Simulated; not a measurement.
# Ta7N7 at 2 levels of theory: results, times and hardware

The system is a slab of composition Ta7N7. A run at the r²SCAN level (14 atoms, 12×12×1 k mesh) took 22 s, on 4 threads of an Intel Xeon at 2.7 GHz.

Cell: 14 atoms, edges of 3.069, 3.069 and 29.020 Å, angles of 90°. Single points, run with an electronic-structure code. Settings: a 12×12×1 k mesh; no spin polarisation. Each run used 4 threads of an Intel Xeon at 2.7 GHz.

| Method | Basis | Gap (eV) | Wall time |
| --- | --- | --- | --- |
| LDA | PAW, 420 eV | none | 12 s |
| r²SCAN | PAW, 500 eV | none | 22 s |

No cost ratio is given, since the runs differ in settings.

Another structure of this composition, at the start: 14 atoms, edges of 2.910, 5.200 and 24.006 Å, angles of 90°. Relaxation of the atoms, computed with an electronic-structure code. Further output: fields on a grid. Settings: plane waves to 500 eV with PAW; a 12×7×1 k mesh; no spin polarisation. r²SCAN took 43 min on 1 thread of an Intel Xeon at 2.5 GHz (Skylake/Cascade Lake). Result: no gap.

The r²SCAN (single point) run was launched with `dft run input.yaml --threads 4 --pin off --max-ram 11776MiB --backend cpu --events-out ev --progress --plain --runs-dir out`.

Times are wall-clock times, each measured once on a shared host, where other jobs can slow it. The program was a development build of December 2026, and later builds may differ in speed. The results hold for the settings shown, and need not be converged.
